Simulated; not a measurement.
# How long does CCSD(T) take for CH4BrClOSi?

CH4BrClOSi (SMILES C[Si](O)(Cl)Br) has 9 atoms, and is taken here as neutral and with spin multiplicity 1. A run at the CCSD(T)/def2-TZVPP level (250 basis functions) needed 6.8 min, on 4 threads of an Arm Neoverse N1. Every run below took under ten minutes.

Neighbour distances include: Si–Br 2.22 Å, Si–Cl 2.05 Å, Si–O 1.63 Å, Si–C 1.84 Å. Single points, run with an electronic-structure code. Each run used 4 threads of an Arm Neoverse N1.

| Method | Basis | Energy (hartree) | Correlation energy (hartree) | HOMO–LUMO gap (eV) | Dipole (D) | Wall time | Notes |
| --- | --- | --- | --- | --- | --- | --- | --- |
| LDA | def2-TZVPP (250 functions) | −3432.72153 | – | 6.50 | – | 2.4 s |  |
| revPBE-D4 | def2-TZVPP (250 functions) | −3439.45417 | – | 6.64 | – | 4.0 s |  |
| B97M-V | def2-TZVPP (250 functions) | −3439.16523 | – | 7.45 | – | 17 s |  |
| r²SCAN-D4 | def2-TZVPP (250 functions) | −3439.71385 | – | 7.38 | 1.12 | 10 s | also forces |
| HSE06-D4 | def2-TZVPP (250 functions) | −3439.13339 | – | 8.11 | – | 7.5 s |  |
| PBE0-D4 | def2-TZVPP (250 functions) | −3439.14935 | – | 8.89 | – | 7.0 s |  |
| ωB97X-V | def2-TZVPP (250 functions) | −3439.45460 | – | 13.32 | – | 17 s |  |
| B2PLYP | def2-TZVPP (250 functions) | −3439.12206 | – | – | – | 12 s | 21 frozen orbitals |
| MP2 | def2-QZVPP (463 functions) | −3437.62073 | −1.37666 | – | – | 43 s | 21 frozen orbitals |
| RPA@PBE | def2-TZVPP (250 functions) | −3437.67564 | −1.57120 | – | – | 9.5 s | 21 frozen orbitals |
| CCSD(T) | def2-TZVPP (250 functions) | −3437.24192 | −1.07462 | – | – | 6.8 min | 21 frozen orbitals |

With matching settings and hardware, B2PLYP/def2-TZVPP took about 4.8 times as long as LDA/def2-TZVPP, RPA@PBE/def2-TZVPP about 4.0 times and CCSD(T)/def2-TZVPP about 170 times. No ratio to LDA/def2-TZVPP is drawn for r²SCAN-D4/def2-TZVPP or MP2/def2-QZVPP, since the runs differ in settings.

The CCSD(T)/def2-TZVPP run was launched with `dft run in.yaml --threads 4 --pin off --events-out ev --progress --plain --max-ram 10444MiB`.

Each time is the wall time of a single run on a shared host, where other jobs can slow it. The program was a development build of December 2026, and later builds may differ in speed. Unless noted, its times include a search for a lower state from other starts. Results belong to these settings; their convergence is not shown here.
